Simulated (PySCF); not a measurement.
# C2H6GeOSi at 5 levels of theory: results, times and hardware

C2H6GeOSi (SMILES C1=C[SiH2][GeH2][O]1) has 11 atoms, and is taken here as neutral and with spin multiplicity 1. An NMR calculation at the B3LYP/pcSseg-2 level (298 basis functions) finished in 49 s in PySCF, on 1 thread of an Arm Neoverse V1. Every run below took under five minutes.

Neighbour distances include: Ge–Si 2.38 Å, Ge–O 1.85 Å, Si–C 1.85 Å, C–O 1.33 Å. NMR calculations, computed with PySCF 2.14.0 (with in-house routines). Settings: pcSseg-2 (298 functions); density fitting. Hardware for each run: 1 thread of an Arm Neoverse V1.
- BLYP: 72 s; mean C shielding 42.9 ppm, mean H shielding 25.99 ppm, HOMO–LUMO gap 4.30 eV
- PBE: 66 s; mean C shielding 47.8 ppm, mean H shielding 25.72 ppm, HOMO–LUMO gap 4.34 eV
- B3LYP: 49 s; mean C shielding 44.7 ppm, mean H shielding 26.09 ppm, HOMO–LUMO gap 5.83 eV
- CAM-B3LYP: 73 s; mean C shielding 45.1 ppm, mean H shielding 26.07 ppm, HOMO–LUMO gap 8.46 eV
- PBE0: 66 s; mean C shielding 49.9 ppm, mean H shielding 25.91 ppm, HOMO–LUMO gap 6.26 eV

On like hardware and at like settings, PBE0 took about as long as PBE.

Times are wall-clock times, each measured once on a host shared with other jobs, which makes it rough. The results hold for the settings shown, and need not be converged.
